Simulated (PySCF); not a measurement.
# The cost of calculations on C7H15FNO

C7H15FNO (SMILES CCOC1CCC(CF)[NH2+]1) has 25 atoms, and is taken here with a charge of +1 and with spin multiplicity 1. A run at the B3LYP/def2-SVP level (215 basis functions) needed 43 s in PySCF, on 1 thread of an Arm Neoverse N1. Every run below took under five minutes.

Neighbour distances include: C–F 1.37 Å, C–O 1.38 to 1.43 Å, C–N 1.50 to 1.52 Å, C–C 1.52 to 1.54 Å. NMR calculation, computed with PySCF 2.14.0 (with in-house routines). Settings: 6-31G* (170 functions); density fitting. ωB97X-D took 76 s on 1 thread of an Arm Neoverse N1. Result: mean C shielding 143.1 ppm, mean H shielding 28.96 ppm, HOMO–LUMO gap 12.86 eV.

The geometry is the same as above. Single point, run with PySCF 2.14.0 (with in-house routines). Settings: def2-SVP (215 functions); density fitting. B3LYP took 43 s on 1 thread of an Arm Neoverse N1. Result: energy −504.97851 hartree, HOMO–LUMO gap 8.03 eV.

Times are wall-clock times, each measured once on a shared host, where other jobs can slow it. The results hold for the settings shown, and need not be converged.
